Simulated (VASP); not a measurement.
# Rb2UBr6: results and run times by method

The system is a crystal of composition Rb2UBr6. A run at the r²SCAN level (9 atoms, 4×4×4 k mesh) took 16 min in VASP, with 1 MPI rank on an AMD EPYC 9R14 (Zen 4).

Cell: 9 atoms, space group Fm-3m, edges of 7.832 Å, angles of 60°, 37.75 Å³ per atom. Single points, computed with VASP 6.6.1. Settings: no spin polarisation.

| Method | Basis | k mesh | Gap (eV) | Pressure (GPa) | Wall time | Hardware | Notes |
| --- | --- | --- | --- | --- | --- | --- | --- |
| LDA | PAW (Br, Rb_sv, U), 510 eV | 3×3×3 | 0.03 | −2.2 | 3.8 min | 1 MPI rank, Intel Xeon Platinum 8488C (Sapphire Rapids) | symmetry off |
| r²SCAN | PAW (Br, Rb_sv, U), 800 eV | 4×4×4 | 0.04 | −0.3 | 16 min | 1 MPI rank, AMD EPYC 9R14 (Zen 4) |  |

No ratio is drawn from the two times, since the runs differ in hardware and settings. The time of r²SCAN includes a first step with PBE, which took 4.1 min.

Each step of the r²SCAN run was launched with `mpirun -np 1 vasp_std > vasp.out`.

Each time is the wall time of a single run on a host shared with other jobs, which makes it rough. Gaps are read on the k mesh, which can miss the band edges. Results belong to these settings; their convergence is not shown here.
